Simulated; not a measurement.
# NaLi3: results and run times by method

NaLi3 has 4 atoms, and is taken here as neutral and with spin multiplicity 1. A run at the CCSD(T)/def2-TZVPD level (86 basis functions) took 1.8 s, on 4 threads of an Arm Neoverse V2, building on an earlier run. Every run below took under ten seconds.

Neighbour distances: Na–Li 3.25 Å, Li–Li 2.66 to 3.06 Å. Single points, computed with an electronic-structure code. Each one ran with 4 threads of an Arm Neoverse V2.

| Method | Basis | Energy (hartree) | Correlation energy (hartree) | HOMO–LUMO gap (eV) | Dipole (D) | Wall time | Notes |
| --- | --- | --- | --- | --- | --- | --- | --- |
| PBE | def2-TZVP (74 functions) | −184.63684 | – | 0.83 | 0.23 | 0.50 s | no search from other starts; started from an earlier run; also forces |
| B97M-V | def2-TZVP (74 functions) | −184.85101 | – | 0.75 | – | 1.9 s | no search from other starts; started from an earlier run |
| r²SCAN | def2-TZVP (74 functions) | −184.76522 | – | 1.02 | – | 1.1 s | no search from other starts; started from an earlier run |
| HF | 6-31G (40 functions) | −184.15627 | – | 4.38 | – | 0.10 s | no search from other starts |
| B3LYP | def2-TZVP (74 functions) | −184.85482 | – | 1.61 | – | 0.50 s | no search from other starts; started from an earlier run |
| HSE06 | def2-TZVP (74 functions) | −184.65484 | – | 1.13 | – | 0.55 s | no search from other starts; started from an earlier run |
| PBE0 | def2-TZVP (74 functions) | −184.66296 | – | 1.79 | – | 0.65 s | started from an earlier run |
| PBE-QIDH | def2-TZVP (74 functions) | −184.62872 | – | – | – | 0.60 s | 1 frozen orbital; no search from other starts; started from an earlier run |
| MP2 | def2-TZVP (74 functions) | −184.46938 | −0.29708 | – | – | 0.25 s | 1 frozen orbital; no search from other starts; started from an earlier run |
| RPA@PBE | def2-TZVP (74 functions) | −184.70916 | −0.54895 | – | – | 0.80 s | 1 frozen orbital; no search from other starts; started from an earlier run |
| CCSD(T) | def2-TZVPD (86 functions) | −184.51192 | −0.33939 | – | – | 1.8 s | 1 frozen orbital; no search from other starts; started from an earlier run |

No ratio to PBE/def2-TZVP is drawn for the higher levels, since the runs differ in settings.

The CCSD(T)/def2-TZVPD run was launched with `dft run in.yaml --threads 4 --pin off --events-out ev --progress --plain --max-ram 3916MiB`.

Each time is the wall time of a single run on a shared host, where other jobs can slow it. The times of the program are those of a development build of December 2026. Unless noted, its times include a search for a lower state from other starts. The results hold for the settings shown, and need not be converged.
